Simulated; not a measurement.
# C3H4F2O3: results and run times by method

C3H4F2O3 (SMILES O=C(O)C(F)OCF) has 12 atoms, and is taken here as neutral and with spin multiplicity 1. A run at the r²SCAN-D4/def2-SVP level (132 basis functions) took 1.7 s, on 4 threads of an Arm Neoverse V1. Every run below took under ten seconds.

Neighbour distances include: C–F 1.37 Å, C–O 1.19 to 1.38 Å, C–C 1.54 Å, O–H 0.97 Å. Single points, run with an electronic-structure code. Hardware for each run: 4 threads of an Arm Neoverse V1.
- r²SCAN-D4 (def2-SVP, 132 functions; no search from other starts): 1.7 s; energy −541.41012 hartree
- HF (STO-3G, 44 functions): 0.16 s; energy −532.11621 hartree

No ratio is drawn from the two times, since the runs differ in settings.

The r²SCAN-D4/def2-SVP run was launched with `dft run input.yaml --threads 4 --pin off --max-ram 7830MiB --events-out events.jsonl --progress --plain --runs-dir runs`.

Each time is the wall time of a single run on a host shared with other jobs, which makes it rough. The program was a development build of December 2026, and later builds may differ in speed. Unless noted, its times include a search for a lower state from other starts. Results belong to these settings; their convergence is not shown here.
